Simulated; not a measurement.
# What PBEsol and HSE06 cost for Hg7CdTe8

The system is a periodic cell of composition Hg7CdTe8. A run at the HSE06 level (64 atoms, 1×1×1 shifted k mesh) finished in 2.0 min, on one NVIDIA H100 GPU and 4 threads of an AMD EPYC 7R13 (Zen 3).

Cell: 64 atoms, edges of 13.014 Å, angles of 90°, 34.44 Å³ per atom. Single point with forces, populations and analysis of states, computed with an electronic-structure code. Settings: plane waves to 420 eV with PAW; a 1×1×1 shifted k mesh; no spin polarisation; symmetry off. HSE06 took 2.0 min on one NVIDIA H100 GPU and 4 threads of an AMD EPYC 7R13 (Zen 3). Result: largest force 0.045 eV/Å.

At one k point in this cell, the results of HSE06 may be off.

Starting cell: 64 atoms, space group P1, edges of 13.015 Å, angles of 90°, 34.45 Å³ per atom. Relaxation of the atoms and part of the cell, computed with an electronic-structure code. Further output: populations. Settings: plane waves to 420 eV with PAW; a 1×1×1 shifted k mesh; no spin polarisation; symmetry off. PBEsol took 13 s on one NVIDIA H100 GPU and 4 threads of an AMD EPYC 7R13 (Zen 3). Result: relaxed volume 34.44 Å³/atom, gap 0.83 eV.

The HSE06 run was launched with `dft run in.yaml --threads 4 --pin off --max-ram 42750MiB --runs-dir r --events-out ev --progress --plain --backend cuda --devices 0, --max-vram 37GiB`.

Times are wall-clock times, each measured once on a shared host, where other jobs can slow it. Other jobs may have used the GPU too. The times of the program are those of a development build of December 2026. Gaps are read on the k mesh, which can miss the band edges. Results belong to these settings; their convergence is not shown here.
